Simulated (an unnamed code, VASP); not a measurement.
# BaPtSb at 3 levels of theory: results, times and hardware

The system is a crystal of composition BaPtSb. A run at the r²SCAN50 level (3 atoms, 4×4×4 k mesh) finished in VASP, with 1 MPI rank on an Intel Xeon Platinum 8559C (Emerald Rapids).

Starting cell: 3 atoms, space group P-6m2, edges of 4.633, 4.633 and 4.848 Å, angles of 90°, 90° and 120°, 30.04 Å³ per atom. Relaxations at fixed volume, computed with the unnamed code. Settings: a 6×6×6 k mesh; no spin polarisation. Each one ran with 4 threads of an Arm Neoverse V1.
- PBEsol-D3(BJ) (plane waves to 420 eV with PAW): 7.6 s; no gap
- r²SCAN (plane waves to 500 eV with PAW): 16 s; no gap

No ratio is drawn from the two times, since the runs differ in settings.

The cell is the same as at the start above. Single point with forces and stress, run with VASP 6.6.1. Settings: plane waves to 440 eV with PAW (Ba_sv, Pt, Sb); a 4×4×4 k mesh; no spin polarisation; r²SCAN50 with 1 MPI rank on an Intel Xeon Platinum 8559C (Emerald Rapids). Result: no gap, pressure −4.1 GPa.

r²SCAN50 includes a first step with PBE.

Each step of the r²SCAN50 run was launched with `mpirun -np 1 vasp_std > vasp.out`.

Each time is the wall time of a single run on a shared host, where other jobs can slow it. The times of the unnamed code are those of a development build of December 2026. Results belong to these settings; their convergence is not shown here.
